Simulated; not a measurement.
# C2H3OZn at 2 levels of theory: results, times and hardware

C2H3OZn (SMILES [CH2][C](=O)[ZnH]) has 7 atoms, and is taken here as neutral and with spin multiplicity 2. A run at the r²SCAN-D4/def2-SVP level (88 basis functions) needed 3.3 s, on 2 threads of an Arm Neoverse V2.

Neighbour distances include: Zn–C 2.17 Å, C–O 1.22 Å, C–C 1.31 Å, Zn–H 1.56 Å. Single points, run with an electronic-structure code. Settings: unrestricted. Hardware for each run: 2 threads of an Arm Neoverse V2.

| Method | Basis | Energy (hartree) | Wall time | Notes |
| --- | --- | --- | --- | --- |
| r²SCAN-D4 | def2-SVP (88 functions) | −1932.05989 | 3.3 s | no search from other starts |
| HF | STO-3G (36 functions) | −1907.71957 | 4.2 s |  |

No cost ratio is given, since the runs differ in settings. ⟨S²⟩ of the unrestricted determinant reaches 2.53, against 0.75 for a pure spin state.

The r²SCAN-D4/def2-SVP run was launched with `dft run input.yaml --threads 2 --pin off --max-ram 4350MiB --events-out events.jsonl --progress --plain --runs-dir runs`.

Each time is the wall time of a single run on a shared host, where other jobs can slow it. The program was a development build of December 2026, and later builds may differ in speed. Unless noted, its times include a search for a lower state from other starts. The results hold for the settings shown, and need not be converged.
